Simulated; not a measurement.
# NaBH2S2 at 7 levels of theory: results, times and hardware

NaBH2S2 (SMILES B=S.[Na][SH]) has 6 atoms, and is taken here as neutral and with spin multiplicity 1. A run at the MP2/cc-pVTZ level (160 basis functions) finished in 8.1 s, on 1 thread of an Intel Xeon at 2.5 GHz (Skylake/Cascade Lake). Every run below took under a minute.

Neighbour distances: Na–S 2.48 Å, B–S 1.59 Å, S–H 1.34 Å, B–H 1.14 Å. No bond of normal length joins BHS and NaHS, which come within 2.89 Å. Single points, computed with an electronic-structure code. Settings: cc-pVTZ (160 functions). Each run used 1 thread of an Intel Xeon at 2.5 GHz (Skylake/Cascade Lake).

| Method | Energy (hartree) | Correlation energy (hartree) | Wall time | Notes |
| --- | --- | --- | --- | --- |
| BLYP-D3(BJ)-ATM | −984.81538 | – | 7.2 s |  |
| PBE | −984.31240 | – | 7.2 s |  |
| HF | −982.86120 | – | 3.6 s |  |
| B3LYP-D3(BJ)-ATM | −984.88381 | – | 9.9 s |  |
| r²SCAN50-D3(BJ) | −984.68246 | – | 18 s |  |
| ωB97M-V | −984.74664 | – | 29 s |  |
| MP2 | −983.33049 | −0.46923 | 8.1 s | 12 frozen orbitals |

At the same numerical settings on the same kind of machine, ωB97M-V took about 4.1 times as long as PBE, and MP2 about 1.1 times.

The MP2 run was launched with `dft run job.yaml --threads 1 --pin off --max-ram 2610MiB --events-out events.jsonl --progress --plain --runs-dir runs`.

Times are wall-clock times, each measured once on a host shared with other jobs, which makes it rough. The program was a development build of December 2026, and later builds may differ in speed. Unless noted, its times include a search for a lower state from other starts. The results hold for the settings shown, and need not be converged.
